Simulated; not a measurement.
# LiBePt2: results and run times by method

The system is a crystal of composition LiBePt2. A relaxation of cell and atoms at the r²SCAN level (4 atoms, 14×14×14 k mesh) needed 35 s, on 1 thread of an Intel Xeon Platinum 8488C (Sapphire Rapids).

Starting cell: 4 atoms, space group Fm-3m, edges of 4.040 Å, angles of 60°, 11.66 Å³ per atom. Relaxations of cell and atoms, run with an electronic-structure code. Settings: a 14×14×14 k mesh; no spin polarisation.

| Method | Basis | Relaxed volume (Å³/atom) | Gap (eV) | Wall time | Hardware |
| --- | --- | --- | --- | --- | --- |
| PBE | PAW, 420 eV | 11.87 | none | 20 s | 1 thread, Arm Neoverse V2 |
| r²SCAN | PAW, 500 eV | 11.62 | none | 35 s | 1 thread, Intel Xeon Platinum 8488C (Sapphire Rapids) |

No ratio is drawn from the two times, since the runs differ in hardware and settings.

The r²SCAN run was launched with `dft run input.yaml --threads 1 --pin off --max-ram 2560MiB --backend cpu --events-out ev --progress --plain --runs-dir out`.

Each time is the wall time of a single run on a host shared with other jobs, which makes it rough. The program was a development build of December 2026, and later builds may differ in speed. The results hold for the settings shown, and need not be converged.
